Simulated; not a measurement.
# How long does B2PLYP take for GeSiH4F2?

GeSiH4F2 has 8 atoms, and is taken here with a charge of +1 and with spin multiplicity 2. A run at the B2PLYP/x2c-TZVPPall level (208 basis functions) finished in 46 s, on 4 threads of an Arm Neoverse V1.

Neighbour distances: Ge–Si 2.39 Å, Ge–F 1.74 Å, Ge–H 1.54 Å, Si–H 1.48 Å. Single points, computed with an electronic-structure code. Settings: unrestricted. Each run used 4 threads of an Arm Neoverse V1.
- B2PLYP (x2c-TZVPPall, 208 functions; 16 frozen orbitals; also forces): 46 s; energy −2590.32695 hartree
- CCSD (6-31G, 66 functions; 21 frozen orbitals; density fitting): 9.0 s; energy −2565.10689 hartree, correlation energy −0.39022 hartree

No cost ratio is given, since the runs differ in settings.

The B2PLYP/x2c-TZVPPall run was launched with `dft run in.yaml --threads 4 --pin off --events-out ev --progress --plain --max-ram 10444MiB`.

Times are wall-clock times, each measured once on a host shared with other jobs, which makes it rough. The program was a development build of December 2026, and later builds may differ in speed. Unless noted, its times include a search for a lower state from other starts. The results hold for the settings shown, and need not be converged.
